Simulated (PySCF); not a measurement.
# The cost of calculations on C4GaN4

C4GaN4 (SMILES N#[C][Ga-]([C]#N)([C]#N)[C]#N) has 9 atoms, and is taken here with a charge of −1 and with spin multiplicity 1. A TDDFT calculation at the CAM-B3LYP/def2-SVPD level (198 basis functions) needed 71 s in PySCF, on 1 thread of an AMD EPYC. Every run below took under five minutes.

Neighbour distances: Ga–C 1.97 Å, C–N 1.16 Å. TDDFT calculation with polarisability, computed with PySCF 2.14.0 (with in-house routines). Settings: def2-SVPD (198 functions); density fitting; continuum solvent, dichloromethane. CAM-B3LYP (6 singlets) took 71 s on 1 thread of an AMD EPYC. Result: lowest singlet excitation 7.29 eV, HOMO–LUMO gap 11.69 eV.

Another geometry was used too. Neighbour distances: Ga–C 1.97 Å, C–N 1.15 Å. TDDFT calculation with polarisability, computed with PySCF 2.14.0 (with in-house routines). Settings: def2-SVPD (198 functions); density fitting. revPBE (6 singlets) took 40 s on 1 thread of an Intel Xeon Platinum 8375C (Ice Lake). Result: lowest singlet excitation 6.72 eV, HOMO–LUMO gap 6.64 eV.

Times are wall-clock times, each measured once on a shared host, where other jobs can slow it. The results hold for the settings shown, and need not be converged.
